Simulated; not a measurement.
What PBE and CCSD(T) cost for BH2OF3

BH2OF3 has 7 atoms, and is taken here with a charge of +1 and with spin multiplicity 2. A run at the CCSD(T)/def2-TZVPP level (183 basis functions) finished in 26 s, on one NVIDIA H100 GPU and 2 threads of an AMD EPYC 7R13 (Zen 3). Every run below took under five minutes.

Neighbour distances: B–F 1.34 to 1.35 Å, B–O 1.77 Å, O–H 0.96 Å. Single points, run with an electronic-structure code. Settings: unrestricted.

Method     Basis                       Energy (hartree)  Correlation energy (hartree)  Wall time  Hardware                                            Notes
PBE-D4     def2-TZVPP (183 functions)  −400.31592        –                             27 s       2 threads, AMD EPYC 7R13 (Zen 3)
r²SCAN-D4  def2-TZVPP (183 functions)  −400.53444        –                             53 s       2 threads, AMD EPYC 7R13 (Zen 3)
B3LYP-D4   def2-TZVPP (183 functions)  −400.69902        –                             32 s       2 threads, AMD EPYC 7R13 (Zen 3)
PBE0-D4    def2-TZVPP (183 functions)  −400.28876        –                             35 s       2 threads, AMD EPYC 7R13 (Zen 3)
ωB97M-V    def2-TZVPP (183 functions)  −400.57332        –                             2.5 min    2 threads, AMD EPYC 7R13 (Zen 3)
B2PLYP     def2-TZVPP (183 functions)  −400.44150        –                             87 s       2 threads, AMD EPYC 7R13 (Zen 3)                    5 frozen orbitals
MP2        def2-QZVPP (345 functions)  −400.06926        −1.13529                      37 s       1 × NVIDIA H100 + 2 threads, AMD EPYC 7R13 (Zen 3)  5 frozen orbitals
CCSD(T)    def2-TZVPP (183 functions)  −400.02237        −1.10653                      26 s       1 × NVIDIA H100 + 2 threads, AMD EPYC 7R13 (Zen 3)  5 frozen orbitals

No ratio to PBE-D4/def2-TZVPP is drawn for the higher levels, because of different hardware or settings or searches for a lower state. The T1 diagnostic reaches 0.067, so coupled cluster is less dependable here than usual. A busy host probably lengthened several of these runs.

The CCSD(T)/def2-TZVPP run was launched with:
    dft run in.yaml --threads 2 --pin off --events-out ev --progress --plain --max-ram 32768MiB --backend cuda --devices 0, --max-vram 18GiB

Each time is the wall time of a single run on a host shared with other jobs, which makes it rough. Other jobs may have used the GPU too. The times of the program are those of a development build of December 2026. Unless noted, its times include a search for a lower state from other starts. Results belong to these settings; their convergence is not shown here.
